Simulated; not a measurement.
# How long does CCSD(T) take for C4H5FN2?

C4H5FN2 (SMILES Cc1nc(F)c[nH]1) has 12 atoms, and is taken here as neutral and with spin multiplicity 1. A run at the CCSD(T)/def2-SVP level (123 basis functions) needed 30 s, on 2 threads of an Arm Neoverse V1.

Neighbour distances include: C–F 1.32 Å, C–N 1.32 to 1.38 Å, C–C 1.37 to 1.49 Å, N–H 1.01 Å. Single points, computed with an electronic-structure code. Each one ran with 2 threads of an Arm Neoverse V1.
- MP2 (def2-TZVPP, 287 functions; 7 frozen orbitals): 10 s; energy −364.14245 hartree, correlation energy −1.28897 hartree
- CCSD(T) (def2-SVP, 123 functions; 7 frozen orbitals): 30 s; energy −363.54170 hartree, correlation energy −1.10815 hartree

No ratio is drawn from the two times, since the runs differ in settings.

Another geometry was used too. Neighbour distances include: C–F 1.33 Å, C–N 1.31 to 1.37 Å, C–C 1.37 to 1.48 Å, N–H 1.01 Å. Single point, run with an electronic-structure code. Settings: def2-SVP (123 functions); no search from other starts. r²SCAN-D4 took 2.6 s on 2 threads of an Arm Neoverse V1. Result: energy −364.31612 hartree, HOMO–LUMO gap 5.33 eV.

The CCSD(T)/def2-SVP run was launched with `dft run input.yaml --threads 2 --pin off --max-ram 5220MiB --events-out events.jsonl --progress --plain --runs-dir runs`.

Each time is the wall time of a single run on a host shared with other jobs, which makes it rough. The program was a development build of December 2026, and later builds may differ in speed. Unless noted, its times include a search for a lower state from other starts. The results hold for the settings shown, and need not be converged.
